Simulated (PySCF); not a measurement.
# C5H8GeO: results and run times by method

C5H8GeO (SMILES [CH3][GeH2][c]1ccco1) has 15 atoms, and is taken here as neutral and with spin multiplicity 1. A TDDFT calculation at the PBE0/def2-SVPD level (225 basis functions) took 37 s in PySCF, on 1 thread of an Arm Neoverse V2. Every run below took under a minute.

Neighbour distances include: Ge–C 1.94 to 1.96 Å, C–O 1.34 to 1.35 Å, C–C 1.36 to 1.41 Å, Ge–H 1.50 Å. TDDFT calculations with polarisability, run with PySCF 2.14.0 (with in-house routines). Settings: def2-SVPD (225 functions); density fitting. Hardware for each run: 1 thread of an Arm Neoverse V2.
- KT3 (3 singlets and 2 triplets; Tamm–Dancoff): 32 s; lowest singlet excitation 5.30 eV, HOMO–LUMO gap 4.60 eV
- PBE0 (6 singlets and 2 triplets; also fields on a grid): 37 s; lowest singlet excitation 5.87 eV, HOMO–LUMO gap 6.52 eV

No cost ratio is given, since the runs differ in settings.

Times are wall-clock times, each measured once on a shared host, where other jobs can slow it. The results hold for the settings shown, and need not be converged.
